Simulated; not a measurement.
# The cost of calculations on CH3F2Ga

CH3F2Ga has 7 atoms, and is taken here as neutral and with spin multiplicity 1. A run at the r²SCAN-D4/def2-SVP level (89 basis functions) took 1.3 s, on 2 threads of an Arm Neoverse V1.

Neighbour distances: Ga–F 2.10 Å, C–F 1.51 Å, F–H 1.05 Å, C–H 1.10 Å. No bond of normal length joins CH2FGa and HF, which come within 1.53 Å. Single points, run with an electronic-structure code. Each run used 2 threads of an Arm Neoverse V1.

| Method | Basis | Energy (hartree) | Wall time | Notes |
| --- | --- | --- | --- | --- |
| r²SCAN-D4 | def2-SVP (89 functions) | −2163.80704 | 1.3 s | no search from other starts |
| HF | STO-3G (36 functions) | −2135.84929 | 0.80 s |  |

No cost ratio is given, since the runs differ in settings.

The r²SCAN-D4/def2-SVP run was launched with `dft run input.yaml --threads 2 --pin off --max-ram 4350MiB --events-out events.jsonl --progress --plain --runs-dir runs`.

Each time is the wall time of a single run on a host shared with other jobs, which makes it rough. The times of the program are those of a development build of December 2026. Unless noted, its times include a search for a lower state from other starts. Results belong to these settings; their convergence is not shown here.
